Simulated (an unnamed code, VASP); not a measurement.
# Timings for Y4Zr3O6: r²SCAN

The system is an interface cell of composition Y4Zr3O6. A relaxation of the atoms at the r²SCAN+rVV10 level (13 atoms, 8×8×1 k mesh) took 3.1 min in the unnamed code, on 4 threads of an Intel Xeon 6975P-C (Granite Rapids).

Starting cell: 13 atoms, edges of 3.591, 3.591 and 30.782 Å, angles of 90°, 90° and 120°. Relaxation of the atoms, run with the unnamed code. Settings: plane waves to 500 eV with PAW (an earlier set); an 8×8×1 k mesh; no spin polarisation. r²SCAN+rVV10 took 3.1 min on 4 threads of an Intel Xeon 6975P-C (Granite Rapids). Result: no gap.

Another structure of this composition, at the start: 13 atoms, edges of 3.617, 3.617 and 30.822 Å, angles of 90°, 90° and 120°. Relaxation of the atoms, computed with VASP 6.6.1. Settings: plane waves to 520 eV with PAW (O, Y_sv, Zr_sv); an 8×8×1 k mesh; no spin polarisation; PBE. Result: no gap.

The r²SCAN+rVV10 run was launched with `dft run input.yaml --threads 4 --pin off --max-ram 11264MiB --backend cpu --events-out ev --progress --plain --runs-dir out`.

Times are wall-clock times, each measured once on a shared host, where other jobs can slow it. The times of the unnamed code are those of a development build of December 2026. The results hold for the settings shown, and need not be converged.
